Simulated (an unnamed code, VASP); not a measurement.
# Timings for InAs: PBE, PBE0 and more

The system is a crystal of composition InAs. A relaxation of cell and atoms at the PBE0 level (4 atoms, 4×4×2 k mesh) needed 94 s in the unnamed code, on 2 threads of an Arm Neoverse V2.

Starting cell: 4 atoms, space group P6_3mc, edges of 4.311, 4.311 and 7.089 Å, angles of 90°, 90° and 120°, 28.53 Å³ per atom. Relaxations of cell and atoms, run with the unnamed code. Settings: no spin polarisation.

| Method | Basis | k mesh | Relaxed volume (Å³/atom) | Gap (eV) | Wall time | Hardware |
| --- | --- | --- | --- | --- | --- | --- |
| BLYP | PAW, 420 eV | 7×7×4 | 31.48 | none | 37 s | 2 threads, Intel Xeon at 2.5 GHz (Skylake/Cascade Lake) |
| PBE-D3(BJ) | PAW, 420 eV | 7×7×4 | 28.55 | none | 19 s | 2 threads, Intel Xeon at 2.5 GHz (Skylake/Cascade Lake) |
| r²SCAN | PAW, 500 eV | 7×7×4 | 28.50 | 0.13 | 70 s | 2 threads, Intel Xeon at 2.5 GHz (Skylake/Cascade Lake) |
| HF | PAW, 420 eV | 4×4×2 | 29.48 | 5.75 | 2.7 min | 2 threads, Arm Neoverse V1 |
| PBE0 | PAW, 420 eV | 4×4×2 | 28.40 | 1.08 | 94 s | 2 threads, Arm Neoverse V2 |

No ratio to PBE-D3(BJ) is drawn for r²SCAN or PBE0, since the runs differ in hardware or settings.

The cell is the same as at the start above. Single points with forces and stress, computed with VASP 6.6.1. Settings: no spin polarisation.

| Method | Basis | k mesh | Gap (eV) | Pressure (GPa) | Largest force (eV/Å) | Notes |
| --- | --- | --- | --- | --- | --- | --- |
| PBE | PAW (As, In_d), 520 eV | 7×7×4 | none | 2.0 | 0.009 | also bands on a path |
| TPSS | PAW (As, In_d), 520 eV | 7×7×4 | none | 1.3 | 0.003 | also bands on a path |
| HSE06 | PAW (As, In_d), 400 eV | 4×4×2 | 0.42 | −0.3 | 0.014 |  |

Another cell: 4 atoms, space group P6_3mc, edges of 4.312, 4.312 and 7.079 Å, angles of 90°, 90° and 120°, 28.50 Å³ per atom. Single points with forces, stress and bands on a path, run with the unnamed code.

| Method | Basis | k mesh | Gap (eV) | Pressure (GPa) | Wall time | Hardware | Notes |
| --- | --- | --- | --- | --- | --- | --- | --- |
| PBE | PAW, 420 eV | 12×12×4 | none | 2.0 | 4.2 s | 4 threads, Intel Xeon Platinum 8488C (Sapphire Rapids) | no spin polarisation; also fields on a grid |
| r²SCAN+SOC | fully relativistic PAW, 500 eV | 12×12×4 | 0.04 | 0.0 | 16 s | 1 × NVIDIA H100 + 2 threads, AMD EPYC 7R13 (Zen 3) | noncollinear spin |
| HSE06 | PAW, 420 eV | 6×6×4 | 0.40 | 0.0 | 64 s | 1 × NVIDIA H100 + 2 threads, AMD EPYC 7R13 (Zen 3) | no spin polarisation |

No ratio to PBE is drawn for r²SCAN+SOC or HSE06, since the runs differ in hardware and settings.

The PBE0 run was launched with `dft run input.yaml --threads 2 --pin off --max-ram 5632MiB --backend cpu --events-out ev --progress --plain --runs-dir out`.

Each time is the wall time of a single run on a host shared with other jobs, which makes it rough. Other jobs may have used the GPU too. The unnamed code was a development build of December 2026, and later builds may differ in speed. With spin, its times can include a search for a lower state. Gaps are read on the k mesh, which can miss the band edges. Results belong to these settings; their convergence is not shown here.
